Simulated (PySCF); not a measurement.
The cost of calculations on C9H5BrN2O2

C9H5BrN2O2 (SMILES O=[N+]([O-])c1cccc2cc(Br)cnc12) has 19 atoms, and is taken here as neutral and with spin multiplicity 1. An NMR calculation at the B3LYP/pcSseg-1 level (287 basis functions) took 4.8 min in PySCF, on 1 thread of an Intel Xeon Platinum 8375C (Ice Lake).

Neighbour distances include: C–Br 1.90 Å, N–O 1.20 to 1.21 Å, C–N 1.30 to 1.46 Å, C–C 1.37 to 1.42 Å. NMR calculations, run with PySCF 2.14.0 (with in-house routines). Settings: pcSseg-1 (287 functions); density fitting. Each run used 1 thread of an Intel Xeon Platinum 8375C (Ice Lake).

Method  Mean C shielding (ppm)  Mean H shielding (ppm)  HOMO–LUMO gap (eV)  Wall time  Notes
PBE     43.7                    23.43                   3.10                6.8 min
B3LYP   39.6                    23.57                   4.60                4.8 min
PBE0    45.6                    23.30                   4.97                4.5 min    also fields on a grid

No ratio to PBE is drawn for B3LYP or PBE0, because of different settings or possibly different loads on the hosts. A busy host probably lengthened the runs of PBE, B3LYP and PBE0.

Each time is the wall time of a single run on a host shared with other jobs, which makes it rough. Results belong to these settings; their convergence is not shown here.
